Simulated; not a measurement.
C4H5ClGeSe: results and run times by method

C4H5ClGeSe (SMILES Clc1c[c]([GeH3])c[se]1) has 12 atoms, and is taken here as neutral and with spin multiplicity 1. A run at the CCSD(T)/def2-SVP level (163 basis functions) needed 39 s, on 2 threads of an Intel Xeon 6975P-C (Granite Rapids). Every run below took under a minute.

Neighbour distances include: C–Se 1.87 Å, Ge–C 1.94 Å, C–Cl 1.72 Å, C–C 1.37 to 1.44 Å. Single points, computed with an electronic-structure code. Hardware for each run: 2 threads of an Intel Xeon 6975P-C (Granite Rapids).

Method   Basis                       Energy (hartree)  Correlation energy (hartree)  Wall time  Notes
MP2      def2-TZVPP (332 functions)  −5090.47685       −1.36207                      18 s       27 frozen orbitals
CCSD(T)  def2-SVP (163 functions)    −5089.43042       −1.20779                      39 s       27 frozen orbitals

No cost ratio is given, since the runs differ in settings.

Another geometry was used too. Neighbour distances include: C–Se 1.86 to 1.87 Å, Ge–C 1.94 Å, C–Cl 1.71 Å, C–C 1.36 to 1.42 Å. Single point, run with an electronic-structure code. Settings: def2-SVP (163 functions); no search from other starts. r²SCAN-D4 took 2.4 s on 2 threads of an Intel Xeon 6975P-C (Granite Rapids). Result: energy −5093.21841 hartree, HOMO–LUMO gap 4.26 eV.

The CCSD(T)/def2-SVP run was launched with:
    dft run input.yaml --threads 2 --pin off --max-ram 5220MiB --events-out events.jsonl --progress --plain --runs-dir runs

Each time is the wall time of a single run on a host shared with other jobs, which makes it rough. The times of the program are those of a development build of December 2026. Unless noted, its times include a search for a lower state from other starts. Results belong to these settings; their convergence is not shown here.
